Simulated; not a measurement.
# C5Si2 at 3 levels of theory: results, times and hardware

C5Si2 has 7 atoms, and is taken here as neutral and with spin multiplicity 3, which need not be its ground state. A run at the PBE0-D4/def2-TZVP level (229 basis functions) took 62 s, on 4 threads of an Arm Neoverse V1. Every run below took under five minutes.

Neighbour distances: Si–C 1.70 Å, C–C 1.29 Å. Single points, computed with an electronic-structure code. Settings: def2-TZVP (229 functions); unrestricted; no search from other starts. Each one ran with 4 threads of an Arm Neoverse V1.

| Method | Energy (hartree) | Wall time | Notes |
| --- | --- | --- | --- |
| PBE-D4 | −768.82167 | 11 s | started from an earlier run |
| r²SCAN-D4 | −769.17300 | 2.1 min | started from an earlier run |
| PBE0-D4 | −768.85086 | 62 s |  |

No ratio to PBE-D4 is drawn for r²SCAN-D4 or PBE0-D4, because of different settings or a start from an earlier run.

The PBE0-D4 run was launched with `dft run in.yaml --threads 4 --pin off --events-out ev --progress --plain --max-ram 4787MiB`.

Times are wall-clock times, each measured once on a host shared with other jobs, which makes it rough. The program was a development build of December 2026, and later builds may differ in speed. Results belong to these settings; their convergence is not shown here.
